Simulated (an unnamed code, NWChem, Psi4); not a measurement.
# Timings for TlCl: PBE, CCSDT(Q) and more

TlCl (SMILES [Cl][Tl]) has 2 atoms, and is taken here as neutral and with spin multiplicity 1. A run at the CCSDT(Q)/def2-mTZVPP level (63 basis functions) needed 3.4 min in the unnamed code, on 1 thread of an Arm Neoverse V1.

Neighbour distances: Tl–Cl 2.48 Å. Single points, run with the unnamed code. Settings: core potential. Each run used 1 thread of an Arm Neoverse V1.

| Method | Basis | Energy (hartree) | Correlation energy (hartree) | HOMO–LUMO gap (eV) | Wall time | Notes |
| --- | --- | --- | --- | --- | --- | --- |
| BLYP | def2-TZVPP (92 functions) | −632.79517 | – | 3.90 | 6.3 s |  |
| PBE | def2-TZVPP (92 functions) | −632.66011 | – | 4.03 | 5.1 s |  |
| r²SCAN | def2-TZVPP (92 functions) | −632.85995 | – | 4.57 | 11 s |  |
| HF | def2-TZVPP (92 functions) | −631.10792 | – | 10.19 | 2.6 s |  |
| B3LYP | def2-TZVPP (92 functions) | −632.89189 | – | 5.26 | 7.5 s |  |
| HSE06 | def2-TZVPP (92 functions) | −632.64934 | – | 4.99 | 6.9 s |  |
| PBE0 | def2-TZVPP (92 functions) | −632.65755 | – | 5.73 | 6.3 s |  |
| PBE-QIDH | def2-TZVPP (92 functions) | −632.34674 | – | – | 8.1 s | 9 frozen orbitals |
| MP2 | def2-TZVPP (92 functions) | −631.65942 | −0.55150 | – | 3.0 s | 9 frozen orbitals |
| RPA@PBE | def2-TZVPP (92 functions) | −631.83817 | −0.76101 | – | 8.4 s | 9 frozen orbitals |
| CCSD(T) | def2-TZVPP (92 functions) | −631.66386 | −0.55594 | – | 12 s | 9 frozen orbitals |
| CCSDT | def2-SVP (44 functions) | −631.16960 | −0.22395 | – | 42 s | 9 frozen orbitals; also forces |
| CCSDT(Q) | def2-mTZVPP (63 functions) | −631.32480 | −0.22029 | – | 3.4 min | 14 frozen orbitals; low accuracy setting; also forces |

With matching settings and hardware, r²SCAN/def2-TZVPP took about 2.1 times as long as PBE/def2-TZVPP. No ratio to PBE/def2-TZVPP is drawn for the other higher levels, because of different settings, searches for a lower state or possibly different loads on the hosts. MP2/def2-TZVPP gives 99 % of the correlation energy of CCSD(T)/def2-TZVPP.

The geometry is the same as above. Single points, computed with Psi4 1.11. Settings: def2-TZVPP (92 functions); core potential.

| Method | Energy (hartree) | Correlation energy (hartree) | HOMO–LUMO gap (eV) | Dipole (D) | Hardware | Notes |
| --- | --- | --- | --- | --- | --- | --- |
| PBE | −632.66012 | – | 4.03 | 4.09 | 1 thread, Intel Xeon Platinum 8259CL (Cascade Lake) | also forces |
| M06-L | −632.91591 | – | 4.57 | 4.41 | 1 thread, Intel Xeon Platinum 8259CL (Cascade Lake) |  |
| HF | −631.10792 | – | 10.19 | 4.64 | 1 thread, Intel Xeon 6975P-C (Granite Rapids) | also forces |
| PBE0 | −632.65755 | – | 5.73 | 4.37 | 1 thread, Intel Xeon Platinum 8259CL (Cascade Lake) |  |
| B2PLYP | −632.45726 | – | – | – | 1 thread, Intel Xeon 6975P-C (Granite Rapids) | 9 frozen orbitals; density fitting for correlation |
| MP2 | −631.65942 | −0.55150 | – | – | 1 thread, Intel Xeon 6975P-C (Granite Rapids) | 9 frozen orbitals |
| MP3 | −631.64168 | −0.53376 | – | – | 1 thread, Intel Xeon Platinum 8259CL (Cascade Lake) | 9 frozen orbitals |
| CCSD(T) | −631.66386 | −0.55594 | – | – | 1 thread, Intel Xeon Platinum 8259CL (Cascade Lake) | 9 frozen orbitals |

On like hardware and at like settings, PBE0 took about as long as M06-L. No ratio to M06-L is drawn for the other higher levels, since the runs differ in hardware or settings. MP2 gives 99 % of the correlation energy of CCSD(T).

The geometry is the same as above. Single points, computed with NWChem 7.3.0. Settings: def2-TZVPP (92 functions); core potential. Each run used 1 thread of an Intel Xeon Platinum 8488C (Sapphire Rapids).

| Method | Energy (hartree) | Correlation energy (hartree) | HOMO–LUMO gap (eV) | Dipole (D) | Notes |
| --- | --- | --- | --- | --- | --- |
| PBE | −632.66011 | – | 4.03 | 4.09 | also forces |
| r²SCAN | −632.85995 | – | 4.57 | 4.25 | also forces |
| HF | −631.10792 | – | – | 4.64 | also forces |
| B3LYP | −632.89189 | – | 5.26 | 4.30 | also forces |
| B2PLYP | −632.45725 | – | – | – | 9 frozen orbitals |
| MP2 | −631.65942 | −0.55150 | – | – | 9 frozen orbitals; also forces |
| CCSD(T) | −631.66386 | −0.55594 | – | – | 9 frozen orbitals |

MP2 gives 99 % of the correlation energy of CCSD(T).

Neighbour distances at the start: Tl–Cl 2.50 Å. Geometry optimisations, run with the unnamed code. Settings: def2-TZVPP (92 functions); core potential. Each one ran with 2 threads of an Arm Neoverse V1.

| Method | Energy (hartree) | Dipole (D) | Wall time | Notes |
| --- | --- | --- | --- | --- |
| PBE-D4 | −632.66194 | 4.34 | 3.4 s |  |
| r²SCAN-D4 | −632.86030 | 4.40 | 7.2 s |  |
| B3LYP-D4 | −632.89494 | 4.63 | 5.5 s |  |
| B2PLYP | −632.45742 | – | 14 s | 9 frozen orbitals |

No ratio to PBE-D4 is drawn for r²SCAN-D4, B3LYP-D4 or B2PLYP, because of possibly different numbers of steps.

The CCSDT(Q)/def2-mTZVPP run was launched with `dft run in.yaml --threads 1 --pin off --max-ram 2610MiB --events-out events.jsonl --progress --plain --runs-dir runs`.

Each time is the wall time of a single run on a shared host, where other jobs can slow it. The unnamed code was a development build of December 2026, and later builds may differ in speed. Unless noted, its times include a search for a lower state from other starts. The results hold for the settings shown, and need not be converged.
